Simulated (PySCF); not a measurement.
# What KT3 and PBE0 cost for C4H10OSi

C4H10OSi (SMILES O[SiH]1CCCC1) has 16 atoms, and is taken here as neutral and with spin multiplicity 1. A TDDFT calculation at the PBE0/def2-SVPD level (207 basis functions) took 23 s in PySCF, on 1 thread of an AMD EPYC 7B13 (Zen 3).

Neighbour distances include: Si–O 1.63 Å, Si–C 1.91 Å, C–C 1.53 Å, Si–H 1.46 Å. TDDFT calculations with polarisability, computed with PySCF 2.14.0 (with in-house routines). Settings: def2-SVPD (207 functions); density fitting.
- KT3 (6 singlets and 2 triplets; Tamm–Dancoff): 31 s on 1 thread of an Arm Neoverse V1; lowest singlet excitation 5.82 eV, HOMO–LUMO gap 5.78 eV
- PBE0 (6 singlets and 2 triplets): 23 s on 1 thread of an AMD EPYC 7B13 (Zen 3); lowest singlet excitation 6.65 eV, HOMO–LUMO gap 7.88 eV

No cost ratio is given, since the runs differ in hardware and settings.

Times are wall-clock times, each measured once on a shared host, where other jobs can slow it. The results hold for the settings shown, and need not be converged.
